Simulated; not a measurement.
# Timings for TiTaN3: PBEsol and r²SCAN

The system is a crystal of composition TiTaN3. A relaxation of cell and atoms at the r²SCAN+rVV10 level (10 atoms, 6×6×6 k mesh) needed 75 s, on 4 threads of an Arm Neoverse V1. Every run below took under five minutes.

Starting cell: 10 atoms, space group R3c, edges of 5.565 Å, angles of 55.4°, 10.87 Å³ per atom. Relaxation of cell and atoms, run with an electronic-structure code. Settings: plane waves to 500 eV with PAW; a 6×6×6 k mesh; no spin polarisation. r²SCAN+rVV10 took 75 s on 4 threads of an Arm Neoverse V1. Result: relaxed volume 10.95 Å³/atom, gap 1.52 eV.

Starting cell: 10 atoms, space group R3c, edges of 5.619 Å, angles of 58.7°, 12.18 Å³ per atom. Relaxation of cell and atoms, run with an electronic-structure code. Settings: plane waves to 420 eV with PAW; a 6×6×6 k mesh; no spin polarisation. PBEsol took 62 s on 4 threads of an Arm Neoverse V1. Result: relaxed volume 10.87 Å³/atom, gap 1.16 eV.

The r²SCAN+rVV10 run was launched with `dft run input.yaml --threads 4 --pin off --max-ram 4608MiB --backend cpu --events-out ev --progress --plain --runs-dir out`.

Times are wall-clock times, each measured once on a shared host, where other jobs can slow it. The program was a development build of December 2026, and later builds may differ in speed. Gaps are read on the k mesh, which can miss the band edges. The results hold for the settings shown, and need not be converged.
